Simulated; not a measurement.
# AlNH5OCl at 2 levels of theory: results, times and hardware

AlNH5OCl has 9 atoms, and is taken here as neutral and with spin multiplicity 1. A geometry optimisation at the PBE0/def2-SVP level (89 basis functions) needed 39 s, on 2 threads of an Arm Neoverse V1. Every run below took under a minute.

Neighbour distances at the start include: Al–Cl 2.11 Å, Al–O 1.75 Å, Al–H 1.57 Å, O–H 0.96 Å. No bond of normal length joins AlH2OCl and NH3, which come within 2.22 Å. Geometry optimisation, run with an electronic-structure code. Settings: def2-SVP (89 functions). PBE0 took 39 s on 2 threads of an Arm Neoverse V1. Result: energy −835.04432 hartree, dipole 4.76 D.

Neighbour distances at the start include: Al–Cl 2.10 Å, Al–O 1.70 Å, Al–H 1.57 Å, O–H 0.96 Å. No bond of normal length joins AlH2OCl and NH3, which come within 1.87 Å. Geometry optimisation, run with an electronic-structure code. Settings: def2-SVP (89 functions). r²SCAN took 28 s on 2 threads of an Intel Xeon 6975P-C (Granite Rapids). Result: energy −835.33381 hartree, dipole 4.85 D.

The PBE0 run was launched with `dft run input.yaml --threads 2 --pin off --max-ram 3072MiB --backend cpu --events-out ev --progress --plain --runs-dir out`.

Each time is the wall time of a single run on a shared host, where other jobs can slow it. The times of the program are those of a development build of December 2026. Unless noted, its times include a search for a lower state from other starts. Results belong to these settings; their convergence is not shown here.
